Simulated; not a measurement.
# What HF and r²SCAN cost for Si4H4O

Si4H4O (SMILES O=[SiH][Si]#[Si][SiH3]) has 9 atoms, and is taken here as neutral and with spin multiplicity 1. A run at the r²SCAN-D4/def2-SVP level (106 basis functions) finished in 1.6 s, on 2 threads of an Intel Xeon 6975P-C (Granite Rapids). Every run below took under ten seconds.

Neighbour distances: Si–Si 2.20 to 2.32 Å, Si–O 1.52 Å, Si–H 1.47 to 1.48 Å. Single points, run with an electronic-structure code. Each one ran with 2 threads of an Intel Xeon 6975P-C (Granite Rapids).

| Method | Basis | Energy (hartree) | HOMO–LUMO gap (eV) | Wall time | Notes |
| --- | --- | --- | --- | --- | --- |
| r²SCAN-D4 | def2-SVP (106 functions) | −1234.92901 | 1.61 | 1.6 s | no search from other starts |
| HF | STO-3G (45 functions) | −1218.34707 | – | 0.26 s |  |

No cost ratio is given, since the runs differ in settings.

The r²SCAN-D4/def2-SVP run was launched with `dft run input.yaml --threads 2 --pin off --max-ram 4350MiB --events-out events.jsonl --progress --plain --runs-dir runs`.

Times are wall-clock times, each measured once on a host shared with other jobs, which makes it rough. The program was a development build of December 2026, and later builds may differ in speed. Unless noted, its times include a search for a lower state from other starts. The results hold for the settings shown, and need not be converged.
